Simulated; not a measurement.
# C4H5BBrN at 2 levels of theory: results, times and hardware

C4H5BBrN (SMILES Bc1cc[nH]c1Br) has 12 atoms, and is taken here as neutral and with spin multiplicity 1. A run at the r²SCAN-D4/def2-SVP level (141 basis functions) needed 4.8 s, on 2 threads of an Intel Xeon at 2.5 GHz (Skylake/Cascade Lake). Every run below took under ten seconds.

Neighbour distances include: C–Br 1.87 Å, C–N 1.35 to 1.37 Å, C–C 1.36 to 1.43 Å, B–C 1.52 Å. Single points, run with an electronic-structure code. Each one ran with 2 threads of an Intel Xeon at 2.5 GHz (Skylake/Cascade Lake).

| Method | Basis | Energy (hartree) | HOMO–LUMO gap (eV) | Wall time | Notes |
| --- | --- | --- | --- | --- | --- |
| r²SCAN-D4 | def2-SVP (141 functions) | −2808.53840 | 3.68 | 4.8 s | no search from other starts |
| HF | STO-3G (53 functions) | −2775.28138 | – | 1.1 s |  |

No ratio is drawn from the two times, since the runs differ in settings.

The r²SCAN-D4/def2-SVP run was launched with `dft run input.yaml --threads 2 --pin off --max-ram 5220MiB --events-out events.jsonl --progress --plain --runs-dir runs`.

Each time is the wall time of a single run on a host shared with other jobs, which makes it rough. The program was a development build of December 2026, and later builds may differ in speed. Unless noted, its times include a search for a lower state from other starts. Results belong to these settings; their convergence is not shown here.
